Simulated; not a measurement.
Mg4N2: results and run times by method

Mg4N2 has 6 atoms, and is taken here with a charge of +1 and with spin multiplicity 2. A run at the CCSD(T)/def2-SVP level (100 basis functions) took 42 s, on 4 threads of an Arm Neoverse V2, building on an earlier run. Every run below took under a minute.

Neighbour distances: Mg–Mg 3.07 Å, N–N 1.17 Å. No bond of normal length joins Mg2, Mg2 and N2, which come within 2.68 Å. Single points, run with an electronic-structure code. Settings: unrestricted; no search from other starts. Hardware for each run: 4 threads of an Arm Neoverse V2.

Method      Basis                      Energy (hartree)  Correlation energy (hartree)  Wall time  Notes
PBE-D4      def2-TZVP (190 functions)  −909.04201        –                             3.2 s      started from an earlier run; also forces
r²SCAN-D4   def2-TZVP (190 functions)  −909.45503        –                             8.0 s      started from an earlier run
HF          STO-3G (46 functions)      −895.63958        –                             0.30 s
PBE0-D4     def2-TZVP (190 functions)  −909.09056        –                             5.5 s      started from an earlier run
r²SCANh-D4  def2-TZVP (190 functions)  −909.43602        –                             10 s       started from an earlier run
ωB97M-V     def2-TZVP (190 functions)  −909.55327        –                             16 s       started from an earlier run
MP2         def2-TZVP (190 functions)  −908.28115        −1.09618                      3.7 s      6 frozen orbitals; started from an earlier run
CCSD(T)     def2-SVP (100 functions)   −907.23129        −0.45946                      42 s       6 frozen orbitals; started from an earlier run

No ratio to PBE-D4/def2-TZVP is drawn for the higher levels, since the runs differ in settings. ⟨S²⟩ of the unrestricted determinant reaches 2.11, against 0.75 for a pure spin state.

The CCSD(T)/def2-SVP run was launched with:
    dft run in.yaml --threads 4 --pin off --events-out ev --progress --plain --max-ram 4787MiB

Times are wall-clock times, each measured once on a host shared with other jobs, which makes it rough. The times of the program are those of a development build of December 2026. Results belong to these settings; their convergence is not shown here.
